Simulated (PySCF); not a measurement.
# C5H10O3: results and run times by method

C5H10O3 (SMILES CCOC(=O)COC) has 18 atoms, and is taken here as neutral and with spin multiplicity 1. An NMR calculation at the PBE0/pcseg-1 level (162 basis functions) took 30 s in PySCF, on 1 thread of an Arm Neoverse N1.

Neighbour distances: C–O 1.20 to 1.43 Å, C–C 1.52 to 1.53 Å, C–H 1.09 to 1.10 Å. NMR calculations, computed with PySCF 2.14.0 (with in-house routines). Settings: density fitting. Each run used 1 thread of an Arm Neoverse N1.

| Method | Basis | Mean C shielding (ppm) | Mean H shielding (ppm) | HOMO–LUMO gap (eV) | Wall time | Notes |
| --- | --- | --- | --- | --- | --- | --- |
| HCTH407 | MINI (50 functions) | 158.4 | 27.64 | 4.46 | 12 s | continuum solvent, acetone |
| PBE0 | pcseg-1 (162 functions) | 118.7 | 28.64 | 7.70 | 30 s |  |
| ωB97X-D | pcSseg-1 (186 functions) | 108.4 | 28.60 | 11.50 | 54 s | continuum solvent, cyclohexane; also field gradients |

No ratio to HCTH407/MINI is drawn for PBE0/pcseg-1 or ωB97X-D/pcSseg-1, since the runs differ in settings.

Times are wall-clock times, each measured once on a shared host, where other jobs can slow it. The results hold for the settings shown, and need not be converged.
